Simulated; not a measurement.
# LiMgH: results and run times by method

LiMgH has 3 atoms, and is taken here as neutral and with spin multiplicity 3, which need not be its ground state. A run at the full CI/cc-pVTZ level (78 basis functions) took 41 s, on 1 thread of an Arm Neoverse V2. Every run below took under a minute.

Neighbour distances: Li–Mg 2.85 Å, Mg–H 1.81 Å, Li–H 1.79 Å. The geometry need not be a minimum. Single points, run with an electronic-structure code.

| Method | Basis | Energy (hartree) | Correlation energy (hartree) | Wall time | Hardware | Notes |
| --- | --- | --- | --- | --- | --- | --- |
| BLYP | cc-pVTZ (78 functions) | −208.13294 | – | 6.5 s | 1 thread, Arm Neoverse V2 | unrestricted |
| PBE | cc-pVTZ (78 functions) | −207.98402 | – | 5.0 s | 1 thread, Arm Neoverse V2 | unrestricted |
| r²SCAN | cc-pVTZ (78 functions) | −208.10412 | – | 11 s | 1 thread, Arm Neoverse V2 | unrestricted |
| HF | cc-pVTZ (78 functions) | −207.60308 | – | 0.99 s | 1 thread, Arm Neoverse V2 | unrestricted |
| B3LYP | cc-pVTZ (78 functions) | −208.16405 | – | 8.0 s | 1 thread, Arm Neoverse V2 | unrestricted |
| PBE0 | cc-pVTZ (78 functions) | −208.00918 | – | 4.5 s | 1 thread, Arm Neoverse V2 | unrestricted |
| ωB97M-V | cc-pVTZ (78 functions) | −208.09571 | – | 11 s | 1 thread, Arm Neoverse V2 | unrestricted |
| B2PLYP | cc-pVTZ (78 functions) | −207.99947 | – | 3.5 s | 1 thread, Arm Neoverse V2 | 6 frozen orbitals; unrestricted |
| RPA@PBE | cc-pVTZ (78 functions) | −207.71427 | −0.12373 | 8.0 s | 1 thread, Arm Neoverse V2 | 6 frozen orbitals; unrestricted |
| SC-NEVPT2(4,9) | cc-pVDZ (37 functions) | −207.63347 | – | 5.5 s | 1 thread, Arm Neoverse V1 | frozen core; restricted open-shell |
| CCSD(T) | cc-pVTZ (78 functions) | −207.65189 | −0.04879 | 4.2 s | 1 thread, Arm Neoverse V2 | 6 frozen orbitals; unrestricted |
| CCSD(T) | def2-QZVPP (128 functions) | −207.65478 | −0.04978 | 12 s | 4 threads, Arm Neoverse N1 | 6 frozen orbitals; unrestricted |
| CCSDT(Q) | cc-pVTZ (78 functions) | −207.65229 | −0.04919 | 39 s | 1 thread, Arm Neoverse V2 | 6 frozen orbitals; unrestricted |
| full CI | cc-pVTZ (78 functions) | −207.65226 | – | 41 s | 1 thread, Arm Neoverse V2 | 6 frozen orbitals; restricted open-shell |

No ratio to PBE/cc-pVTZ is drawn for the higher levels, because of different hardware or settings or searches for a lower state. CCSDT(Q)/cc-pVTZ lies 0.40 millihartree below CCSD(T)/cc-pVTZ.

Another geometry was used too. Neighbour distances: Li–Mg 2.84 Å, Mg–H 1.79 Å, Li–H 1.77 Å. The geometry need not be a minimum. Single points, computed with an electronic-structure code. Settings: unrestricted. Each run used 1 thread of an Arm Neoverse V1.

| Method | Basis | Energy (hartree) | Correlation energy (hartree) | Wall time | Notes |
| --- | --- | --- | --- | --- | --- |
| PBE | cc-pVTZ (78 functions) | −207.98385 | – | 6.0 s |  |
| MP2 | 6-31G* (36 functions) | −207.60107 | −0.02265 | 0.30 s | 6 frozen orbitals |

No ratio is drawn from the two times, since the runs differ in settings.

The full CI/cc-pVTZ run was launched with `dft run in.yaml --threads 1 --pin off --events-out ev --progress --plain --max-ram 2393MiB`.

Each time is the wall time of a single run on a host shared with other jobs, which makes it rough. The program was a development build of December 2026, and later builds may differ in speed. Unless noted, its times include a search for a lower state from other starts. Results belong to these settings; their convergence is not shown here.
